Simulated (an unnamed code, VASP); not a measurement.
# The cost of calculations on Zn8Al8N8O8

The system is an interface cell of composition Zn8Al8N8O8. A run at the HSE06 level (32 atoms, 3×4×1 k mesh) took 22 s in the unnamed code, on one NVIDIA H100 GPU and 4 threads of an AMD EPYC 7R13 (Zen 3).

Cell: 32 atoms, edges of 5.169, 3.230 and 21.736 Å, angles of 90°. Single points with forces, populations and analysis of states, computed with the unnamed code. Settings: a 3×4×1 k mesh; no spin polarisation. Each run used one NVIDIA H100 GPU and 4 threads of an AMD EPYC 7R13 (Zen 3).
- r²SCAN (plane waves to 500 eV with PAW): 3.6 s; gap 1.81 eV, largest force 0.169 eV/Å
- HSE06 (plane waves to 420 eV with PAW; also fields on a grid): 22 s; gap 2.77 eV, largest force 0.243 eV/Å

No cost ratio is given, since the runs differ in settings.

The cell is the same as above. Single points with forces and stress, computed with VASP 6.6.1. Settings: no spin polarisation.
- PBEsol (plane waves to 520 eV with PAW (Al, N, O, Zn); 4×6×1 mesh): gap 1.35 eV, largest force 0.049 eV/Å
- r²SCAN (plane waves to 580 eV with PAW (Al, N, O, Zn); 3×4×1 mesh; also fields on a grid): gap 1.82 eV, largest force 0.227 eV/Å

Another structure of this composition, at the start: 32 atoms, edges of 3.107, 4.978 and 25.727 Å, angles of 90°, 61.1° and 90°. Relaxation of the atoms and part of the cell, computed with the unnamed code. Further output: populations and fields on a grid. Settings: plane waves to 500 eV with PAW; a 9×6×1 k mesh; no spin polarisation. r²SCAN took 7.6 min on 4 threads of an Arm Neoverse V2. Result: gap 1.81 eV.

The HSE06 run was launched with `dft run in.yaml --threads 4 --pin off --max-ram 38950MiB --runs-dir r --events-out ev --progress --plain --backend cuda --devices 0, --max-vram 37GiB`.

Times are wall-clock times, each measured once on a host shared with other jobs, which makes it rough. Other jobs may have used the GPU too. The unnamed code was a development build of December 2026, and later builds may differ in speed. Gaps lie between the cell's highest filled and lowest empty level on the k mesh. Results belong to these settings; their convergence is not shown here.
